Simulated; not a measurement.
# The cost of calculations on C2H2LiNa

C2H2LiNa has 6 atoms, and is taken here as neutral and with spin multiplicity 1. A run at the CCSD(T)/def2-TZVPP level (141 basis functions) finished in 24 s, on 1 thread of an Arm Neoverse V2.

Neighbour distances include: Na–C 2.43 to 2.83 Å, Na–Li 2.67 Å, C–C 1.24 Å, Li–C 2.02 Å. Single points, run with an electronic-structure code. Each run used 1 thread of an Arm Neoverse V2.

| Method | Basis | Energy (hartree) | Correlation energy (hartree) | HOMO–LUMO gap (eV) | Dipole (D) | Wall time | Notes |
| --- | --- | --- | --- | --- | --- | --- | --- |
| PBE0 | def2-TZVPD (144 functions) | −246.98199 | – | 5.18 | 2.71 | 4.5 s | also forces |
| CCSD(T) | def2-TZVPP (141 functions) | −246.77051 | −0.58323 | – | – | 24 s | 3 frozen orbitals |

No ratio is drawn from the two times, since the runs differ in settings.

Another geometry was used too. Neighbour distances include: Na–C 2.40 to 2.79 Å, Na–Li 2.57 Å, C–C 1.21 Å, Li–C 2.05 Å. Single point, run with an electronic-structure code. Settings: def2-SVP (62 functions); no search from other starts. r²SCAN-D4 took 1.6 s on 1 thread of an Arm Neoverse V2. Result: energy −246.95775 hartree.

The CCSD(T)/def2-TZVPP run was launched with `dft run input.yaml --threads 1 --pin off --max-ram 2610MiB --events-out events.jsonl --progress --plain --runs-dir runs`.

Times are wall-clock times, each measured once on a shared host, where other jobs can slow it. The program was a development build of December 2026, and later builds may differ in speed. Unless noted, its times include a search for a lower state from other starts. The results hold for the settings shown, and need not be converged.
